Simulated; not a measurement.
# What PBE and MP2 cost for As4P

As4P has 5 atoms, and is taken here as neutral and with spin multiplicity 2. A run at the MP2/def2-TZVP level (229 basis functions) took 19 s, on 4 threads of an Arm Neoverse V2, building on an earlier run. Every run below took under a minute.

Neighbour distances: As–As 2.43 to 2.52 Å, As–P 2.37 to 2.40 Å. Single points, run with an electronic-structure code. Settings: def2-TZVP (229 functions); unrestricted; no search from other starts; started from an earlier run. Each one ran with 4 threads of an Arm Neoverse V2.

| Method | Energy (hartree) | Correlation energy (hartree) | Dipole (D) | Wall time | Notes |
| --- | --- | --- | --- | --- | --- |
| BLYP-D4 | −9285.18816 | – | – | 7.0 s |  |
| PBE-D4 | −9283.49619 | – | 0.78 | 7.5 s | also forces |
| r²SCAN-D4 | −9284.90453 | – | – | 20 s |  |
| HSE06-D4 | −9283.76453 | – | – | 18 s |  |
| PBE0-D4 | −9283.76263 | – | – | 20 s |  |
| MP2 | −9278.78262 | −1.16617 | – | 19 s | 41 frozen orbitals |

No ratio to PBE-D4 is drawn for the higher levels, since the runs differ in settings.

The MP2 run was launched with `dft run in.yaml --threads 4 --pin off --events-out ev --progress --plain --max-ram 8704MiB`.

Each time is the wall time of a single run on a shared host, where other jobs can slow it. The times of the program are those of a development build of December 2026. Results belong to these settings; their convergence is not shown here.
